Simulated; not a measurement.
# C4H5F3 at 2 levels of theory: results, times and hardware

C4H5F3 has 12 atoms, and is taken here with a charge of +1 and with spin multiplicity 2. A run at the revPBE0-D4/aug-pcseg-2 level (437 basis functions) took 27 s, on 4 threads of an Arm Neoverse V2. Every run below took under a minute.

Neighbour distances: C–F 1.34 to 1.36 Å, C–C 1.32 to 1.48 Å, C–H 1.08 to 1.09 Å. Single point with forces, computed with an electronic-structure code. Settings: 6-31G* (108 functions); unrestricted. B2GP-PLYP (7 frozen orbitals) took 4.7 s on 4 threads of an Arm Neoverse V2. Result: energy −454.04595 hartree.

Another geometry was used too. Neighbour distances: C–F 1.48 to 1.60 Å, C–C 1.21 to 1.59 Å, C–H 0.63 to 0.92 Å. No bond of normal length joins C4H3F3, H and H, which come within 1.52 Å. The geometry need not be a minimum. Single point with forces, computed with an electronic-structure code. Settings: aug-pcseg-2 (437 functions); unrestricted. revPBE0-D4 took 27 s on 4 threads of an Arm Neoverse V2. Result: energy −453.72912 hartree.

The revPBE0-D4/aug-pcseg-2 run was launched with `dft run in.yaml --threads 4 --pin off --events-out ev --progress --plain --max-ram 11315MiB`.

Times are wall-clock times, each measured once on a host shared with other jobs, which makes it rough. The times of the program are those of a development build of December 2026. Unless noted, its times include a search for a lower state from other starts. Results belong to these settings; their convergence is not shown here.
